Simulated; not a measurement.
# The cost of calculations on BNH3F3

BNH3F3 has 8 atoms, and is taken here with a charge of +1 and with spin multiplicity 2. A run at the PBE0-D4/def2-TZVP level (173 basis functions) finished in 7.5 s, on 4 threads of an Arm Neoverse V1, building on an earlier run. Every run below took under ten seconds.

Neighbour distances: B–F 1.37 Å, B–N 1.69 Å, N–H 1.02 Å. Single points, run with an electronic-structure code. Settings: def2-TZVP (173 functions); unrestricted; no search from other starts; started from an earlier run. Hardware for each run: 4 threads of an Arm Neoverse V1.
- PBE-D4: 2.6 s; energy −380.48773 hartree
- r²SCAN-D4: 6.5 s; energy −380.70116 hartree
- PBE0-D4: 7.5 s; energy −380.46993 hartree

No ratio to PBE-D4 is drawn for r²SCAN-D4 or PBE0-D4, because of a start from an earlier run.

The PBE0-D4 run was launched with `dft run in.yaml --threads 4 --pin off --events-out ev --progress --plain --max-ram 3916MiB`.

Times are wall-clock times, each measured once on a shared host, where other jobs can slow it. The program was a development build of December 2026, and later builds may differ in speed. The results hold for the settings shown, and need not be converged.
